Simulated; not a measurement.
# Ti2Si at 2 levels of theory: results, times and hardware

The system is a crystal of composition Ti2Si. A run at the r²SCAN level (9 atoms, 6×6×10 k mesh) took 47 s, on 1 thread of an Intel Xeon at 2.7 GHz. Every run below took under five minutes.

Cell: 9 atoms, space group P-62m, edges of 6.884, 6.884 and 3.467 Å, angles of 90°, 90° and 120°, 15.81 Å³ per atom. Single points with forces and stress, computed with an electronic-structure code. Settings: a 6×6×10 k mesh; no spin polarisation. Each one ran with 1 thread of an Intel Xeon at 2.7 GHz.
- PBE (plane waves to 420 eV with PAW; also bands on a path, DOS, Bader charges and populations): 3.0 min; no gap, pressure 0.0 GPa, largest force 0.002 eV/Å
- r²SCAN (plane waves to 500 eV with PAW): 47 s; no gap, pressure −1.4 GPa, largest force 0.061 eV/Å

No ratio is drawn from the two times, since the runs differ in settings.

The r²SCAN run was launched with `dft run input.yaml --threads 1 --pin off --max-ram 2560MiB --backend cpu --events-out ev --progress --plain --runs-dir out`.

Each time is the wall time of a single run on a host shared with other jobs, which makes it rough. The times of the program are those of a development build of December 2026. The results hold for the settings shown, and need not be converged.
